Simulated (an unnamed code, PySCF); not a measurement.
# What r²SCAN and CCSD(T) cost for C6H8N2

C6H8N2 (SMILES Cc1ccnc(C)n1) has 16 atoms, and is taken here as neutral and with spin multiplicity 1. A run at the CCSD(T)/def2-SVP level (152 basis functions) finished in 2.0 min in the unnamed code, on 2 threads of an Intel Xeon at 2.5 GHz (Skylake/Cascade Lake).

Neighbour distances: C–N 1.34 Å, C–C 1.39 to 1.50 Å, C–H 1.09 to 1.10 Å. Single points, computed with the unnamed code. Each run used 2 threads of an Intel Xeon at 2.5 GHz (Skylake/Cascade Lake).
- MP2 (def2-TZVPP, 360 functions; 8 frozen orbitals): 49 s; energy −342.26040 hartree, correlation energy −1.36078 hartree
- CCSD(T) (def2-SVP, 152 functions; 8 frozen orbitals): 2.0 min; energy −341.73871 hartree, correlation energy −1.21709 hartree

No cost ratio is given, since the runs differ in settings.

Another geometry was used too. Neighbour distances: C–N 1.32 to 1.33 Å, C–C 1.38 to 1.49 Å, C–H 1.08 to 1.09 Å. NMR calculation, run with PySCF 2.14.0 (with in-house routines). Settings: pcSseg-1 (176 functions); density fitting; PBE0. Result: mean C shielding 72.3 ppm, mean H shielding 27.66 ppm, HOMO–LUMO gap 6.21 eV.

Neighbour distances: C–N 1.32 to 1.33 Å, C–C 1.38 to 1.49 Å, C–H 1.08 to 1.09 Å. Single point, run with the unnamed code. Settings: def2-SVP (152 functions); no search from other starts. r²SCAN-D4 took 5.1 s on 2 threads of an Intel Xeon at 2.5 GHz (Skylake/Cascade Lake). Result: energy −342.51456 hartree, HOMO–LUMO gap 4.11 eV.

The CCSD(T)/def2-SVP run was launched with `dft run input.yaml --threads 2 --pin off --max-ram 5220MiB --events-out events.jsonl --progress --plain --runs-dir runs`.

Each time is the wall time of a single run on a host shared with other jobs, which makes it rough. The times of the unnamed code are those of a development build of December 2026. Unless noted, its times include a search for a lower state from other starts. The results hold for the settings shown, and need not be converged.
